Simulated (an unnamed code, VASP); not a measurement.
# Timings for Hf17N8O18: r²SCAN

The system is an interface cell of composition Hf17N8O18. A relaxation of the atoms at the r²SCAN+rVV10 level (43 atoms, 9×9×1 k mesh) took 42 s in the unnamed code, on one NVIDIA H100 GPU and 4 threads of an AMD EPYC 7R13 (Zen 3).

Starting cell: 43 atoms, edges of 6.182, 6.182 and 24.801 Å, angles of 90°, 90° and 120°. Relaxation of the atoms, run with the unnamed code. Settings: plane waves to 500 eV with PAW (an earlier set); a 9×9×1 k mesh; no spin polarisation. r²SCAN+rVV10 took 42 s on one NVIDIA H100 GPU and 4 threads of an AMD EPYC 7R13 (Zen 3). Result: no gap.

Another structure of this composition: 43 atoms, edges of 6.244, 6.244 and 26.004 Å, angles of 90°, 90° and 120°. Single point with forces and stress, computed with VASP 6.6.1. Settings: plane waves to 520 eV with PAW (Hf_pv, N, O); a 4×4×1 k mesh; no spin polarisation; PBE. Result: gap 0.08 eV, largest force 0.136 eV/Å.

Each time is the wall time of a single run on a shared host, where other jobs can slow it. Other jobs may have used the GPU too. The unnamed code was a development build of December 2026, and later builds may differ in speed. Gaps lie between the cell's highest filled and lowest empty level on the k mesh. Results belong to these settings; their convergence is not shown here.
